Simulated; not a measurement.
# What PBE and HSE06 cost for Si15C15Se

The system is a supercell of composition Si15C15Se with a charge of +2 per cell. A run at the HSE06 level (31 atoms, 1×1×1 shifted k mesh) took 15 s, on one NVIDIA H100 GPU and 2 threads of an AMD EPYC 7R13 (Zen 3), building on an earlier run. Every run below took under a minute.

Cell: 31 atoms, edges of 7.586 Å, angles of 109.5°, 10.84 Å³ per atom. Single points with forces, computed with an electronic-structure code. Settings: a 1×1×1 shifted k mesh; no spin polarisation. Each one ran with one NVIDIA H100 GPU and 2 threads of an AMD EPYC 7R13 (Zen 3).
- LDA (plane waves to 420 eV with PAW (an earlier set)): 6.4 s; gap 0.24 eV, largest force 0.114 eV/Å
- PBE (plane waves to 550 eV with PAW (an earlier set)): 8.1 s; gap 0.25 eV, largest force 0.020 eV/Å
- r²SCAN (plane waves to 500 eV with PAW (an earlier set)): 4.2 s; gap 0.29 eV, largest force 0.555 eV/Å
- HSE06 (plane waves to 420 eV with PAW (an earlier set); started from an earlier run; also populations and analysis of states): 15 s; largest force 0.464 eV/Å

No ratio to PBE is drawn for r²SCAN or HSE06, since the runs differ in settings. At one k point in this cell, the results of HSE06 may be off.

Times are wall-clock times, each measured once on a shared host, where other jobs can slow it. Other jobs may have used the GPU too. The times of the program are those of a development build of December 2026. Gaps lie between the cell's highest filled and lowest empty level on the k mesh. The 1×1×1 mesh is coarse, and a denser one would cost more. The results hold for the settings shown, and need not be converged.
